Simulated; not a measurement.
# What HF and r²SCAN cost for KGeHS2

KGeHS2 (SMILES [SH]#[Ge][S][K]) has 5 atoms, and is taken here as neutral and with spin multiplicity 1. A run at the r²SCAN-D4/def2-SVP level (97 basis functions) needed 2.1 s, on 2 threads of an Arm Neoverse V1. Every run below took under ten seconds.

Neighbour distances: Ge–S 2.16 to 2.29 Å, K–S 2.80 Å, S–H 1.33 Å. Single points, computed with an electronic-structure code. Each one ran with 2 threads of an Arm Neoverse V1.
- r²SCAN-D4 (def2-SVP, 97 functions; no search from other starts): 2.1 s; energy −3473.34511 hartree
- HF (STO-3G, 50 functions): 0.26 s; energy −3431.81083 hartree

No cost ratio is given, since the runs differ in settings.

The r²SCAN-D4/def2-SVP run was launched with `dft run input.yaml --threads 2 --pin off --max-ram 4350MiB --events-out events.jsonl --progress --plain --runs-dir runs`.

Each time is the wall time of a single run on a host shared with other jobs, which makes it rough. The program was a development build of December 2026, and later builds may differ in speed. Unless noted, its times include a search for a lower state from other starts. The results hold for the settings shown, and need not be converged.
